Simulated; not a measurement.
How long does r²SCAN take for KCrCl3?

The system is a crystal of composition KCrCl3. A run at the r²SCAN level (5 atoms, 6×6×6 k mesh) took 2.6 min, on 2 threads of an Arm Neoverse N1.

Cell: 5 atoms, space group P4mm, edges of 4.978, 4.978 and 4.971 Å, angles of 90°, 24.63 Å³ per atom. Single points with forces and stress, run with an electronic-structure code. Settings: a 6×6×6 k mesh; spin-polarised.

Method  Basis        Gap (eV)  Pressure (GPa)  Largest force (eV/Å)  Net moment (μB)  Wall time  Hardware                          Notes
PBE     PAW, 420 eV  none      0.0             0.023                 4.00             6.1 s      2 threads, AMD EPYC 9B45 (Zen 5)
r²SCAN  PAW, 500 eV  none      −0.9            0.024                 4.00             2.6 min    2 threads, Arm Neoverse N1        also Bader charges, populations and fields on a grid

No cost ratio is given, since the runs differ in hardware and settings.

The starting cell is the same as above. Relaxation of cell and atoms, run with an electronic-structure code. Further output: populations and fields on a grid. Settings: plane waves to 500 eV with PAW; an 8×8×8 k mesh; spin-polarised. r²SCAN took 14 min on 1 thread of an Arm Neoverse V1. Result: relaxed volume 24.09 Å³/atom, no gap, net moment 4.00 μB.

The r²SCAN (single point) run was launched with:
    dft run input.yaml --threads 2 --pin off --max-ram 4096MiB --backend cpu --events-out ev --progress --plain --runs-dir out

Each time is the wall time of a single run on a shared host, where other jobs can slow it. The times of the program are those of a development build of December 2026. With spin, its times can include a search for a lower state. Some runs may not have reached the lowest state. Results belong to these settings; their convergence is not shown here.
